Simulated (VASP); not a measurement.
Timings for W7S16: LDA, HSE06 and more

The system is a supercell of composition W7S16. A run at the HSE06 level (23 atoms, 2×2×2 k mesh) finished in 65 min in VASP, with 4 MPI ranks on an Intel Xeon Platinum 8559C (Emerald Rapids).

Cell: 23 atoms, edges of 6.306, 6.306 and 12.323 Å, angles of 90°, 90° and 120°, 18.45 Å³ per atom. Single points with forces, stress and populations, run with VASP 6.6.1. Settings: plane waves to 350 eV with PAW (S, W_sv); spin-polarised; symmetry off. Hardware for each run: 4 MPI ranks on an Intel Xeon Platinum 8559C (Emerald Rapids).

Method  k mesh  Gap (eV)  Pressure (GPa)  Largest force (eV/Å)  Net moment (μB)  Wall time  Notes
LDA     3×3×2   –         −2.7            0.188                 2.00             6.4 min    total moment held
PBEsol  3×3×2   none      −0.3            0.271                 0.10             14 min
HSE06   2×2×2   –         −0.9            0.474                 2.00             65 min     PRECFOCK = Fast; NKRED = 2; total moment held

No ratio to LDA is drawn for HSE06, since the runs differ in settings. The time of HSE06 includes a first step with PBE, which took 5.3 min.

Each step of the HSE06 run was launched with:
    mpirun -np 4 vasp_std > vasp.out

Each time is the wall time of a single run on a shared host, where other jobs can slow it. Results belong to these settings; their convergence is not shown here.
